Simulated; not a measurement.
# How long does CCSD(T) take for CH4BCl?

CH4BCl has 7 atoms, and is taken here as neutral and with spin multiplicity 1. A run at the CCSD(T)/def2-TZVPP level (160 basis functions) finished in 25 s, on 2 threads of an Arm Neoverse V1. Every run below took under a minute.

Neighbour distances: B–Cl 1.76 Å, B–C 1.42 Å, C–H 1.09 Å, B–H 1.34 Å. Single points, computed with an electronic-structure code. Settings: def2-TZVPP (160 functions). Each one ran with 2 threads of an Arm Neoverse V1.
- PBE-D4: 1.8 s; energy −525.26388 hartree
- r²SCAN-D4: 4.2 s; energy −525.47407 hartree
- B3LYP-D4: 2.0 s; energy −525.57737 hartree
- PBE0-D4: 2.1 s; energy −525.30956 hartree, HOMO–LUMO gap 5.60 eV
- ωB97M-V: 7.5 s; energy −525.47742 hartree
- CCSD(T) (7 frozen orbitals): 25 s; energy −524.89494 hartree, correlation energy −0.55297 hartree

On like hardware and at like settings, r²SCAN-D4 took about 2.4 times as long as PBE-D4, ωB97M-V about 4.3 times and CCSD(T) about 14 times.

The CCSD(T) run was launched with `dft run in.yaml --threads 2 --pin off --events-out ev --progress --plain --max-ram 4352MiB`.

Times are wall-clock times, each measured once on a host shared with other jobs, which makes it rough. The times of the program are those of a development build of December 2026. Unless noted, its times include a search for a lower state from other starts. Results belong to these settings; their convergence is not shown here.
